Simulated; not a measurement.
Cu3O2 at 8 levels of theory: results, times and hardware

Cu3O2 has 5 atoms, and is taken here as neutral and with spin multiplicity 2. A run at the CCSD(T)/def2-SVP level (121 basis functions) finished in 23 s, on 4 threads of an AMD EPYC 9R45 (Zen 5), building on an earlier run. Every run below took under a minute.

Neighbour distances: Cu–Cu 2.76 Å, Cu–O 1.76 to 1.77 Å. Single points, computed with an electronic-structure code. Settings: unrestricted; no search from other starts; started from an earlier run. Hardware for each run: 4 threads of an AMD EPYC 9R45 (Zen 5).

Method     Basis                      Energy (hartree)  Correlation energy (hartree)  Dipole (D)  Wall time  Notes
PBE-D4     def2-TZVP (197 functions)  −5071.22142       –                             6.27        1.9 s      also forces
r²SCAN-D4  def2-TZVP (197 functions)  −5071.97402       –                             –           4.0 s
B3LYP-D4   def2-TZVP (197 functions)  −5072.21512       –                             –           3.0 s
HSE06-D4   def2-TZVP (197 functions)  −5071.14515       –                             –           3.5 s
PBE0-D4    def2-TZVP (197 functions)  −5071.15957       –                             –           4.5 s
PBE-QIDH   def2-TZVP (197 functions)  −5070.25423       –                             –           12 s       29 frozen orbitals
MP2        def2-TZVP (197 functions)  −5068.27262       −1.73034                      –           9.5 s      29 frozen orbitals
CCSD(T)    def2-SVP (121 functions)   −5066.87488       −1.22729                      –           23 s       29 frozen orbitals

No ratio to PBE-D4/def2-TZVP is drawn for the higher levels, since the runs differ in settings. The T1 diagnostic reaches 0.053, so coupled cluster is less dependable here than usual.

The CCSD(T)/def2-SVP run was launched with:
    dft run in.yaml --threads 4 --pin off --events-out ev --progress --plain --max-ram 4787MiB

Each time is the wall time of a single run on a host shared with other jobs, which makes it rough. The times of the program are those of a development build of December 2026. Results belong to these settings; their convergence is not shown here.
